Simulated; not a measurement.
# CH4LiN at 3 levels of theory: results, times and hardware

CH4LiN (SMILES [Li-]1[CH2][NH2+]1) has 7 atoms, and is taken here as neutral and with spin multiplicity 1. A run at the CCSD(T)/def2-TZVPP level (137 basis functions) took 13 s, on 1 thread of an Intel Xeon Platinum 8375C (Ice Lake).

Neighbour distances include: C–N 1.51 Å, Li–N 1.89 Å, Li–C 1.91 Å, N–H 1.02 Å. Single points, computed with an electronic-structure code. Hardware for each run: 1 thread of an Intel Xeon Platinum 8375C (Ice Lake).

| Method | Basis | Energy (hartree) | Correlation energy (hartree) | HOMO–LUMO gap (eV) | Dipole (D) | Wall time | Notes |
| --- | --- | --- | --- | --- | --- | --- | --- |
| PBE0 | def2-TZVPD (127 functions) | −102.65050 | – | 3.61 | 3.84 | 2.5 s | also forces |
| CCSD(T) | def2-TZVPP (137 functions) | −102.57409 | −0.48714 | – | – | 13 s | 2 frozen orbitals |

No ratio is drawn from the two times, since the runs differ in settings.

Another geometry was used too. Neighbour distances include: C–N 1.51 Å, Li–N 2.14 Å, Li–C 1.91 Å, N–H 1.02 Å. Single point, run with an electronic-structure code. Settings: def2-SVP (57 functions); no search from other starts. r²SCAN-D4 took 1.0 s on 1 thread of an Intel Xeon Platinum 8375C (Ice Lake). Result: energy −102.59761 hartree, HOMO–LUMO gap 2.65 eV.

The CCSD(T)/def2-TZVPP run was launched with `dft run input.yaml --threads 1 --pin off --max-ram 2610MiB --events-out events.jsonl --progress --plain --runs-dir runs`.

Each time is the wall time of a single run on a host shared with other jobs, which makes it rough. The times of the program are those of a development build of December 2026. Unless noted, its times include a search for a lower state from other starts. The results hold for the settings shown, and need not be converged.
